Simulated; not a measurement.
# C2H2BBr at 6 levels of theory: results, times and hardware

C2H2BBr has 6 atoms, and is taken here as neutral and with spin multiplicity 1. A run at the CCSD(T)/def2-TZVPP level (169 basis functions) finished in 39 s, on 2 threads of an AMD EPYC 7B13 (Zen 3). Every run below took under a minute.

Neighbour distances: B–Br 1.81 Å, C–C 1.27 Å, B–C 1.37 Å, H–H 0.75 Å. No bond of normal length joins C2BBr and H2, which come within 3.16 Å. Single points, run with an electronic-structure code. Settings: def2-TZVPP (169 functions). Hardware for each run: 2 threads of an AMD EPYC 7B13 (Zen 3).

| Method | Energy (hartree) | Correlation energy (hartree) | HOMO–LUMO gap (eV) | Wall time | Notes |
| --- | --- | --- | --- | --- | --- |
| PBE-D4 | −2675.77453 | – | – | 1.5 s |  |
| r²SCAN-D4 | −2676.22077 | – | – | 2.6 s |  |
| B3LYP-D4 | −2676.34734 | – | – | 2.2 s |  |
| PBE0-D4 | −2675.86513 | – | 5.35 | 2.0 s |  |
| ωB97M-V | −2676.11351 | – | – | 6.0 s |  |
| CCSD(T) | −2674.61098 | −0.72359 | – | 39 s | 12 frozen orbitals |

On like hardware and at like settings, r²SCAN-D4 took about 1.7 times as long as PBE-D4, ωB97M-V about 4.0 times and CCSD(T) about 26 times.

The CCSD(T) run was launched with `dft run in.yaml --threads 2 --pin off --events-out ev --progress --plain --max-ram 4352MiB`.

Each time is the wall time of a single run on a host shared with other jobs, which makes it rough. The times of the program are those of a development build of December 2026. Unless noted, its times include a search for a lower state from other starts. Results belong to these settings; their convergence is not shown here.
